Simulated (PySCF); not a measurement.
# The cost of calculations on C7H13BrSi

C7H13BrSi (SMILES C[Si](C)(C)C=CC=CBr) has 22 atoms, and is taken here as neutral and with spin multiplicity 1. An NMR calculation at the B97-2/pcSseg-1 level (249 basis functions) finished in 51 s in PySCF, on 1 thread of an AMD EPYC 7B13 (Zen 3). Every run below took under five minutes.

Neighbour distances: C–Br 1.89 Å, Si–C 1.89 to 1.91 Å, C–C 1.33 to 1.44 Å, C–H 1.08 to 1.09 Å. NMR calculation, computed with PySCF 2.14.0 (with in-house routines). Settings: pcSseg-1 (249 functions); density fitting; continuum solvent, acetone. B97-2 took 51 s on 1 thread of an AMD EPYC 7B13 (Zen 3). Result: mean C shielding 105.4 ppm, mean H shielding 29.66 ppm, HOMO–LUMO gap 5.10 eV.

Another geometry was used too. Neighbour distances: C–Br 1.90 Å, Si–C 1.89 to 1.91 Å, C–C 1.34 to 1.45 Å, C–H 1.08 to 1.10 Å. NMR calculation, run with PySCF 2.14.0 (with in-house routines). Settings: pcSseg-1 (249 functions); density fitting. KT2 took 73 s on 1 thread of an AMD EPYC 7B13 (Zen 3). Result: mean C shielding 107.0 ppm, mean H shielding 29.37 ppm, HOMO–LUMO gap 3.44 eV.

Times are wall-clock times, each measured once on a shared host, where other jobs can slow it. The results hold for the settings shown, and need not be converged.
